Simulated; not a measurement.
# What PBE and PBE0 cost for Cs3

Cs3 has 3 atoms, and is taken here as neutral and with spin multiplicity 2. A run at the PBE0/def2-TZVP level (87 basis functions) needed 66 s, on 2 threads of an Arm Neoverse V1. Every run below took under five minutes.

Neighbour distances: Cs–Cs 5.26 Å. Single points, computed with an electronic-structure code. Settings: def2-TZVP (87 functions); unrestricted; core potential. Each run used 2 threads of an Arm Neoverse V1.

| Method | Energy (hartree) | Wall time | Notes |
| --- | --- | --- | --- |
| PBE | −60.46600 | 12 s | no search from other starts; started from an earlier run |
| r²SCAN | −60.46396 | 34 s | no search from other starts; started from an earlier run |
| PBE0 | −60.44110 | 66 s |  |

No ratio to PBE is drawn for r²SCAN or PBE0, because of different settings or a start from an earlier run. ⟨S²⟩ of the unrestricted determinant reaches 1.01, against 0.75 for a pure spin state.

The PBE0 run was launched with `dft run in.yaml --threads 2 --pin off --events-out ev --progress --plain --max-ram 4352MiB`.

Times are wall-clock times, each measured once on a shared host, where other jobs can slow it. The times of the program are those of a development build of December 2026. Unless noted, its times include a search for a lower state from other starts. The results hold for the settings shown, and need not be converged.
